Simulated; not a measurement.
# The cost of calculations on Mn2C

The system is a crystal of composition Mn2C. A run at the r²SCAN level (3 atoms, 12×12×8 k mesh) finished in 48 s, on 1 thread of an Arm Neoverse V2. Every run below took under a minute.

Starting cell: 3 atoms, space group P-3m1, edges of 2.980, 2.980 and 4.750 Å, angles of 90°, 90° and 120°, 12.18 Å³ per atom. Relaxation of cell and atoms, computed with an electronic-structure code. Further output: populations. Settings: plane waves to 420 eV with PAW; a 7×7×4 k mesh; spin-polarised. PBE took 28 s on 1 thread of an Arm Neoverse V2. Result: relaxed volume 9.95 Å³/atom, no gap, net moment 3.91 μB.

Another cell: 3 atoms, space group P-3m1, edges of 2.805, 2.805 and 4.371 Å, angles of 90°, 90° and 120°, 9.93 Å³ per atom. Single point with forces, stress and populations, run with an electronic-structure code. Settings: plane waves to 500 eV with PAW; a 12×12×8 k mesh; spin-polarised. r²SCAN took 48 s on 1 thread of an Arm Neoverse V2. Result: no gap, pressure 7.1 GPa, largest force 0.255 eV/Å, net moment 4.78 μB.

The r²SCAN run was launched with `dft run input.yaml --threads 1 --pin off --max-ram 2560MiB --backend cpu --events-out ev --progress --plain --runs-dir out`.

Each time is the wall time of a single run on a shared host, where other jobs can slow it. The times of the program are those of a development build of December 2026. With spin, its times can include a search for a lower state. Some runs may not have reached the lowest state. Results belong to these settings; their convergence is not shown here.
